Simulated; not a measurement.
# C20H12: results and run times by method

C20H12 (SMILES c1cc2cccc3c4cccc5cccc(c(c1)c23)c54) has 32 atoms, and is taken here as neutral and with spin multiplicity 3, which need not be its ground state. A run at the PBE-QIDH/def2-SVP level (340 basis functions) needed 2.2 min, on 8 threads of an Intel Xeon Platinum 8259CL (Cascade Lake).

Neighbour distances: C–C 1.39 to 1.47 Å, C–H 1.10 Å. Single points, computed with an electronic-structure code. Settings: unrestricted; no search from other starts. Hardware for each run: 8 threads of an Intel Xeon Platinum 8259CL (Cascade Lake).
- PBE-D4 (def2-TZVP, 692 functions; density fitting; started from an earlier run): 21 s; energy −768.67846 hartree
- PBE0-D4 (def2-TZVP, 692 functions; density fitting): 71 s; energy −768.73131 hartree
- PBE-QIDH (def2-SVP, 340 functions; 20 frozen orbitals; also forces): 2.2 min; energy −767.55152 hartree

No ratio to PBE-D4/def2-TZVP is drawn for PBE0-D4/def2-TZVP or PBE-QIDH/def2-SVP, since the runs differ in settings. ⟨S²⟩ of the unrestricted determinant reaches 2.38, against 2.00 for a pure spin state.

The PBE-QIDH/def2-SVP run was launched with `dft run in.yaml --threads 8 --pin off --events-out ev --progress --plain --max-ram 19148MiB`.

Times are wall-clock times, each measured once on a host shared with other jobs, which makes it rough. The times of the program are those of a development build of December 2026. Results belong to these settings; their convergence is not shown here.
